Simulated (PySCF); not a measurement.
# How long does PBE0 take for C2H8AsBO?

C2H8AsBO (SMILES COB[AsH]C) has 13 atoms, and is taken here as neutral and with spin multiplicity 1. An NMR calculation at the PBE0/pcSseg-1 level (149 basis functions) took 17 s in PySCF, on 1 thread of an Intel Xeon at 2.6 GHz. Every run below took under a minute.

Neighbour distances include: C–As 1.98 Å, B–As 2.03 Å, C–O 1.41 Å, B–O 1.33 Å. NMR calculations, computed with PySCF 2.14.0 (with in-house routines). Settings: density fitting.
- OPBE (6-311G**, 164 functions; also field gradients and a triplet excitation): 29 s on 1 thread of an Intel Xeon at 2.6 GHz; mean C shielding 158.1 ppm, mean H shielding 28.68 ppm, HOMO–LUMO gap 4.37 eV
- PBE0 (pcSseg-1, 149 functions; also field gradients): 17 s on 1 thread of an Intel Xeon at 2.6 GHz; mean C shielding 153.9 ppm, mean H shielding 28.50 ppm, HOMO–LUMO gap 6.24 eV
- WP04 (pcSseg-0, 77 functions; continuum solvent, chloroform): 6.0 s on 1 thread of an Arm Neoverse V1; mean C shielding 147.8 ppm, mean H shielding 30.19 ppm, HOMO–LUMO gap 5.65 eV

No ratio to OPBE/6-311G** is drawn for PBE0/pcSseg-1 or WP04/pcSseg-0, since the runs differ in hardware or settings.

Times are wall-clock times, each measured once on a shared host, where other jobs can slow it. The results hold for the settings shown, and need not be converged.
